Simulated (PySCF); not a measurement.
How long does PBE0 take for C8H9N?

C8H9N (SMILES [H]N=C(C)c1ccccc1) has 18 atoms, and is taken here as neutral and with spin multiplicity 1. A TDDFT calculation at the PBE0/def2-SVPD level (252 basis functions) finished in 53 s in PySCF, on 1 thread of an Arm Neoverse V2.

Neighbour distances: C–N 1.26 Å, C–C 1.38 to 1.50 Å, N–H 1.02 Å, C–H 1.08 to 1.09 Å. TDDFT calculations with polarisability, run with PySCF 2.14.0 (with in-house routines). Settings: density fitting. Hardware for each run: 1 thread of an Arm Neoverse V2.

Method  Basis                      Lowest singlet excitation (eV)  HOMO–LUMO gap (eV)  Wall time  Notes
LDA     cc-pVDZ (171 functions)    3.89                            3.62                31 s       3 singlets and 5 triplets
B3LYP   pcSseg-1 (198 functions)   4.78                            5.76                32 s       1 singlet and 5 triplets; continuum solvent, dichloromethane
PBE0    def2-SVPD (252 functions)  4.64                            6.05                53 s       6 singlets and 2 triplets

No ratio to LDA/cc-pVDZ is drawn for B3LYP/pcSseg-1 or PBE0/def2-SVPD, since the runs differ in settings.

Each time is the wall time of a single run on a host shared with other jobs, which makes it rough. The results hold for the settings shown, and need not be converged.
